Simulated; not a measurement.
# Timings for SrGe7O16: PBE, HSE06 and more

The system is a supercell of composition SrGe7O16 with a charge of −1 per cell. A run at the HSE06 level (24 atoms, 1×1×1 shifted k mesh) took 33 s, on 8 threads of an Arm Neoverse V1, building on an earlier run.

Cell: 24 atoms, edges of 6.347, 6.347 and 5.811 Å, angles of 90°, 9.75 Å³ per atom. Single points with forces, computed with an electronic-structure code. Settings: a 1×1×1 shifted k mesh; spin-polarised; total moment held. Each run used 8 threads of an Arm Neoverse V1.
- PBE (plane waves to 550 eV with PAW (an earlier set)): 4.2 s; gap 1.35 eV, largest force 0.019 eV/Å, net moment 1.00 μB
- r²SCAN (plane waves to 500 eV with PAW (an earlier set)): 6.7 s; gap 1.98 eV, largest force 0.554 eV/Å, net moment 1.00 μB
- HSE06 (plane waves to 420 eV with PAW (an earlier set); started from an earlier run; also populations, field gradients and analysis of states): 33 s; gap 3.49 eV, largest force 0.671 eV/Å, net moment 1.00 μB

No ratio to PBE is drawn for r²SCAN or HSE06, since the runs differ in settings. At one k point in this cell, the results of HSE06 may be off.

The HSE06 run was launched with `dft run input.yaml --threads 8 --pin off --max-ram 18841MiB --backend cpu --events-out ev --progress --plain --runs-dir out`.

Times are wall-clock times, each measured once on a host shared with other jobs, which makes it rough. The program was a development build of December 2026, and later builds may differ in speed. With spin, its times can include a search for a lower state. Gaps lie between the cell's highest filled and lowest empty level on the k mesh. The 1×1×1 mesh is coarse, and a denser one would cost more. Results belong to these settings; their convergence is not shown here.
